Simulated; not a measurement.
# Timings for Rb2Cl2: PBE, CCSD(T) and more

Rb2Cl2 has 4 atoms, and is taken here with a charge of +1 and with spin multiplicity 2. A run at the CCSD(T)/def2-TZVPP level (164 basis functions) needed 2.8 min, on 4 threads of an Arm Neoverse V1, building on an earlier run. Every run below took under five minutes.

Neighbour distances: Rb–Rb 4.30 Å, Rb–Cl 3.06 to 3.07 Å. Single points, computed with an electronic-structure code. Settings: unrestricted; no search from other starts; core potential; started from an earlier run. Hardware for each run: 4 threads of an Arm Neoverse V1.

| Method | Basis | Energy (hartree) | Correlation energy (hartree) | Wall time | Notes |
| --- | --- | --- | --- | --- | --- |
| PBE-D4 | def2-TZVP (140 functions) | −968.15924 | – | 8.0 s |  |
| r²SCAN-D4 | def2-TZVP (140 functions) | −968.50648 | – | 20 s |  |
| PBE0-D4 | def2-TZVP (140 functions) | −968.22069 | – | 10 s |  |
| CCSD(T) | def2-TZVPP (164 functions) | −967.18494 | −0.62174 | 2.8 min | 10 frozen orbitals |

No ratio to PBE-D4/def2-TZVP is drawn for r²SCAN-D4/def2-TZVP, PBE0-D4/def2-TZVP or CCSD(T)/def2-TZVPP, because of different settings or a start from an earlier run.

The CCSD(T)/def2-TZVPP run was launched with `dft run in.yaml --threads 4 --pin off --events-out ev --progress --plain --max-ram 3916MiB`.

Times are wall-clock times, each measured once on a shared host, where other jobs can slow it. The times of the program are those of a development build of December 2026. The results hold for the settings shown, and need not be converged.
